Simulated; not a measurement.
# Ba8Zr8SiO23 at 3 levels of theory: results, times and hardware

The system is a supercell of composition Ba8Zr8SiO23 with a charge of −2 per cell. A run at the HSE06 level (40 atoms, 1×1×1 k mesh) needed 29 s, on one NVIDIA H100 GPU and 2 threads of an AMD EPYC 7R13 (Zen 3).

Cell: 40 atoms, edges of 8.362 Å, angles of 90°, 14.62 Å³ per atom. Single points with forces, populations and analysis of states, run with an electronic-structure code. Settings: no spin polarisation.

| Method | Basis | k mesh | Gap (eV) | Largest force (eV/Å) | Wall time | Hardware | Notes |
| --- | --- | --- | --- | --- | --- | --- | --- |
| PBE | PAW, 420 eV | 1×1×1 shifted | 1.01 | 0.190 | 26 s | 2 threads, AMD EPYC 7R13 (Zen 3) | symmetry off |
| r²SCAN | PAW, 500 eV | 1×1×1 shifted | 1.25 | 0.279 | 50 s | 2 threads, AMD EPYC 7R13 (Zen 3) | symmetry off; also fields on a grid |
| HSE06 | PAW, 420 eV | 1×1×1 | 1.29 | 0.824 | 29 s | 1 × NVIDIA H100 + 2 threads, AMD EPYC 7R13 (Zen 3) |  |

No ratio to PBE is drawn for r²SCAN or HSE06, since the runs differ in hardware or settings.

The HSE06 run was launched with `dft run in.yaml --threads 2 --pin off --max-ram 20900MiB --runs-dir r --events-out ev --progress --plain --backend cuda --devices 0, --max-vram 18GiB`.

Each time is the wall time of a single run on a shared host, where other jobs can slow it. Other jobs may have used the GPU too. The times of the program are those of a development build of December 2026. Gaps lie between the cell's highest filled and lowest empty level on the k mesh. The 1×1×1 mesh is coarse, and a denser one would cost more. Results belong to these settings; their convergence is not shown here.
